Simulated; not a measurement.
# TaSeCl3 at 3 levels of theory: results, times and hardware

TaSeCl3 has 5 atoms, and is taken here with a charge of −1 and with spin multiplicity 2. A run at the PBE0-D4/def2-TZVPD level (238 basis functions) finished in 69 s, on 4 threads of an Arm Neoverse V2, building on an earlier run. Every run below took under five minutes.

Neighbour distances: Ta–Se 2.28 Å, Ta–Cl 2.29 Å. Single points, computed with an electronic-structure code. Settings: def2-TZVPD (238 functions); unrestricted; no search from other starts; core potential; started from an earlier run. Each run used 4 threads of an Arm Neoverse V2.
- PBE-D4: 17 s; energy −3838.67144 hartree
- r²SCAN-D4: 43 s; energy −3839.48876 hartree
- PBE0-D4: 69 s; energy −3838.81198 hartree

No ratio to PBE-D4 is drawn for r²SCAN-D4 or PBE0-D4, because of a start from an earlier run. The highest filled level lies above zero in at least one run, where the extra charge is then held only by the finite basis.

The PBE0-D4 run was launched with `dft run in.yaml --threads 4 --pin off --events-out ev --progress --plain --max-ram 3916MiB`.

Each time is the wall time of a single run on a host shared with other jobs, which makes it rough. The times of the program are those of a development build of December 2026. The results hold for the settings shown, and need not be converged.
